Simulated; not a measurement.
# What LDA and CCSD(T) cost for C3H4ClF

C3H4ClF (SMILES C=C(Cl)CF) has 9 atoms, and is taken here as neutral and with spin multiplicity 1. A run at the CCSD(T)/def2-TZVPP level (222 basis functions) took 3.0 min, on 2 threads of an Arm Neoverse V1. Every run below took under five minutes.

Neighbour distances: C–Cl 1.73 Å, C–F 1.37 Å, C–C 1.32 to 1.49 Å, C–H 1.08 to 1.10 Å. Single points, computed with an electronic-structure code. Each run used 2 threads of an Arm Neoverse V1.

| Method | Basis | Energy (hartree) | Correlation energy (hartree) | HOMO–LUMO gap (eV) | Dipole (D) | Wall time | Notes |
| --- | --- | --- | --- | --- | --- | --- | --- |
| LDA | def2-TZVPP (222 functions) | −673.63412 | – | 5.15 | – | 1.8 s |  |
| revPBE-D4 | def2-TZVPP (222 functions) | −676.71277 | – | 5.22 | – | 3.0 s |  |
| B97M-V | def2-TZVPP (222 functions) | −676.69050 | – | 5.74 | – | 14 s |  |
| r²SCAN-D4 | def2-TZVPP (222 functions) | −676.70114 | – | 5.64 | 0.20 | 7.5 s | also forces |
| HF | def2-TZVPP (222 functions) | −674.94209 | – | – | 0.24 | 6.0 s | unrestricted; density fitting; also forces |
| BHLYP-D4 | def2-TZVPP (222 functions) | −676.73867 | – | 9.49 | – | 4.4 s |  |
| HSE06-D4 | def2-TZVPP (222 functions) | −676.43993 | – | 6.58 | – | 4.3 s |  |
| PBE0-D4 | def2-TZVPP (222 functions) | −676.45883 | – | 7.37 | – | 4.3 s |  |
| PBE-QIDH | def2-TZVPP (222 functions) | −676.33833 | – | – | – | 8.0 s | 9 frozen orbitals |
| MP2 | def2-QZVPP (418 functions) | −675.96626 | −1.00187 | – | – | 31 s | 9 frozen orbitals |
| RPA@PBE | def2-TZVPP (222 functions) | −676.36815 | −1.48090 | – | – | 7.5 s | 9 frozen orbitals |
| CCSD(T) | def2-TZVPP (222 functions) | −675.94651 | −1.00429 | – | – | 3.0 min | 9 frozen orbitals |

At the same numerical settings on the same kind of machine, PBE-QIDH/def2-TZVPP took about 4.5 times as long as LDA/def2-TZVPP, RPA@PBE/def2-TZVPP about 4.2 times and CCSD(T)/def2-TZVPP about 100 times. No ratio to LDA/def2-TZVPP is drawn for r²SCAN-D4/def2-TZVPP or MP2/def2-QZVPP, since the runs differ in settings.

The CCSD(T)/def2-TZVPP run was launched with `dft run in.yaml --threads 2 --pin off --events-out ev --progress --plain --max-ram 4352MiB`.

Times are wall-clock times, each measured once on a host shared with other jobs, which makes it rough. The times of the program are those of a development build of December 2026. Unless noted, its times include a search for a lower state from other starts. Results belong to these settings; their convergence is not shown here.
